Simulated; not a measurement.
# C4H8O3Si at 2 levels of theory: results, times and hardware

C4H8O3Si (SMILES O=C(O)C=CCO[SiH3]) has 16 atoms, and is taken here as neutral and with spin multiplicity 1. A run at the r²SCAN-D4/def2-SVP level (156 basis functions) took 0.68 s, on 4 threads of an AMD EPYC 9R45 (Zen 5).

Neighbour distances include: Si–O 1.62 Å, C–O 1.21 to 1.39 Å, C–C 1.33 to 1.49 Å, Si–H 1.45 to 1.47 Å. Single points, run with an electronic-structure code. Each one ran with 4 threads of an AMD EPYC 9R45 (Zen 5).

| Method | Basis | Energy (hartree) | Wall time | Notes |
| --- | --- | --- | --- | --- |
| r²SCAN-D4 | def2-SVP (156 functions) | −671.81031 | 0.68 s | no search from other starts |
| HF | STO-3G (52 functions) | −661.36527 | 0.12 s |  |

No cost ratio is given, since the runs differ in settings.

The r²SCAN-D4/def2-SVP run was launched with `dft run input.yaml --threads 4 --pin off --max-ram 7830MiB --events-out events.jsonl --progress --plain --runs-dir runs`.

Each time is the wall time of a single run on a shared host, where other jobs can slow it. The program was a development build of December 2026, and later builds may differ in speed. Unless noted, its times include a search for a lower state from other starts. The results hold for the settings shown, and need not be converged.
